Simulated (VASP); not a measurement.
# The cost of calculations on Li2Te

The system is a crystal of composition Li2Te. A run at the r²SCAN level (3 atoms, 6×6×6 k mesh) took 1.8 min in VASP, with 1 MPI rank on an Intel Xeon Platinum 8488C (Sapphire Rapids). Every run below took under five minutes.

Cell: 3 atoms, space group Fm-3m, edges of 4.606 Å, angles of 60°, 23.03 Å³ per atom. Single points, run with VASP 6.6.1. Settings: a 6×6×6 k mesh; no spin polarisation.

| Method | Basis | Gap (eV) | Pressure (GPa) | Wall time | Hardware | Notes |
| --- | --- | --- | --- | --- | --- | --- |
| PBE | PAW (Li_sv, Te), 750 eV | 2.49 | −0.1 | 37 s | 1 MPI rank, AMD EPYC 7R13 (Zen 3) |  |
| r²SCAN | PAW (Li_sv, Te), 830 eV | 2.92 | −0.1 | 1.8 min | 1 MPI rank, Intel Xeon Platinum 8488C (Sapphire Rapids) | also fields on a grid |

No cost ratio is given, since the runs differ in hardware and settings. The time of r²SCAN includes a first step with PBE, which took 26 s. A busy host probably lengthened the run of PBE.

Each step of the r²SCAN run was launched with `mpirun -np 1 vasp_std > vasp.out`.

Times are wall-clock times, each measured once on a shared host, where other jobs can slow it. Gaps are read on the k mesh, which can miss the band edges. The results hold for the settings shown, and need not be converged.
